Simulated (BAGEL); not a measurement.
# The cost of calculations on CH5Ge

CH5Ge has 7 atoms, and is taken here with a charge of +1 and with spin multiplicity 1. A run at the B3LYP/6-31G* level (56 basis functions) took 5.7 s in BAGEL, on 1 thread of an Arm Neoverse V1. Every run below took under ten seconds.

Neighbour distances: Ge–C 1.92 Å, Ge–H 1.54 Å, C–H 1.08 Å. Single points, computed with BAGEL 1.2.2. Settings: 6-31G* (56 functions); density fitting with qzvpp-jkfit. Hardware for each run: 1 thread of an Arm Neoverse V1.
- HF: 0.91 s; energy −2115.47518 hartree, HOMO–LUMO gap 11.16 eV
- B3LYP: 5.7 s; energy −2117.46604 hartree, HOMO–LUMO gap 3.47 eV

No cost ratio is given, because of a very short run.

The B3LYP run was launched with `BAGEL_NUM_THREADS=1 BAGEL input.json > input.out`.

Times are wall-clock times, each measured once on a host shared with other jobs, which makes it rough. The results hold for the settings shown, and need not be converged.
